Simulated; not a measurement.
Timings for ZrN3H6Cl: RPBE and PBE0

ZrN3H6Cl has 11 atoms, and is taken here with a charge of +1 and with spin multiplicity 2. A run at the PBE0/def2-TZVPD level (251 basis functions) finished in 43 s, on 2 threads of an Arm Neoverse V1. Every run below took under a minute.

Neighbour distances: Zr–Cl 2.40 Å, Zr–N 2.02 Å, N–H 1.02 Å. Single point, run with an electronic-structure code. Settings: def2-TZVPD (251 functions); unrestricted; core potential. PBE0 took 43 s on 2 threads of an Arm Neoverse V1. Result: energy −674.72386 hartree.

Another geometry was used too. Neighbour distances: Zr–Cl 2.39 Å, Zr–N 2.03 Å, N–H 1.01 Å. Single point with forces, run with an electronic-structure code. Settings: x2c-TZVPPall (298 functions); restricted open-shell. RPBE-D3(BJ)-ATM took 51 s on 4 threads of an Arm Neoverse V1. Result: energy −4227.90536 hartree.

The PBE0/def2-TZVPD run was launched with:
    dft run input.yaml --threads 2 --pin off --max-ram 5220MiB --events-out events.jsonl --progress --plain --runs-dir runs

Each time is the wall time of a single run on a shared host, where other jobs can slow it. The times of the program are those of a development build of December 2026. Unless noted, its times include a search for a lower state from other starts. The results hold for the settings shown, and need not be converged.
